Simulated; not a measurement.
# C3H11BOSi: results and run times by method

C3H11BOSi (SMILES BO[Si](C)(C)C) has 17 atoms, and is taken here as neutral and with spin multiplicity 1. A run at the CCSD(T)/def2-SVP level (143 basis functions) finished in 26 s, on 4 threads of an Arm Neoverse V2. Every run below took under a minute.

Neighbour distances include: Si–O 1.67 Å, Si–C 1.86 Å, B–O 1.34 Å, C–H 1.09 Å. Single points, computed with an electronic-structure code. Hardware for each run: 4 threads of an Arm Neoverse V2.

| Method | Basis | Energy (hartree) | Correlation energy (hartree) | HOMO–LUMO gap (eV) | Dipole (D) | Wall time | Notes |
| --- | --- | --- | --- | --- | --- | --- | --- |
| LDA | def2-TZVPP (351 functions) | −507.56605 | – | 4.95 | – | 2.6 s |  |
| BLYP-D4 | def2-TZVPP (351 functions) | −510.63758 | – | 5.21 | – | 4.3 s |  |
| B97M-V | def2-TZVPP (351 functions) | −510.64386 | – | 5.84 | – | 16 s |  |
| r²SCAN-D4 | def2-TZVPP (351 functions) | −510.56801 | – | 5.87 | 1.86 | 9.5 s | also forces |
| HSE06-D4 | def2-TZVPP (351 functions) | −510.31845 | – | 6.81 | – | 7.0 s |  |
| LC-ωPBE | def2-TZVPP (351 functions) | −510.49589 | – | 12.64 | – | 6.0 s |  |
| PBE0-D4 | def2-TZVPP (351 functions) | −510.33927 | – | 7.60 | – | 6.5 s |  |
| PBE-QIDH | def2-TZVPP (351 functions) | −510.21898 | – | – | – | 13 s | 10 frozen orbitals |
| MP2 | def2-TZVPP (351 functions) | −509.70900 | −0.99399 | – | – | 9.0 s | 10 frozen orbitals |
| RPA@PBE | def2-TZVPP (351 functions) | −510.34086 | −1.69011 | – | – | 15 s | 10 frozen orbitals |
| CCSD(T) | def2-SVP (143 functions) | −509.25235 | −0.89870 | – | – | 26 s | 10 frozen orbitals |

At the same numerical settings on the same kind of machine, PBE-QIDH/def2-TZVPP took about 5.0 times as long as LDA/def2-TZVPP, MP2/def2-TZVPP about 3.5 times and RPA@PBE/def2-TZVPP about 5.6 times. No ratio to LDA/def2-TZVPP is drawn for r²SCAN-D4/def2-TZVPP or CCSD(T)/def2-SVP, since the runs differ in settings.

The CCSD(T)/def2-SVP run was launched with `dft run in.yaml --threads 4 --pin off --events-out ev --progress --plain --max-ram 11315MiB`.

Each time is the wall time of a single run on a shared host, where other jobs can slow it. The times of the program are those of a development build of December 2026. Unless noted, its times include a search for a lower state from other starts. The results hold for the settings shown, and need not be converged.
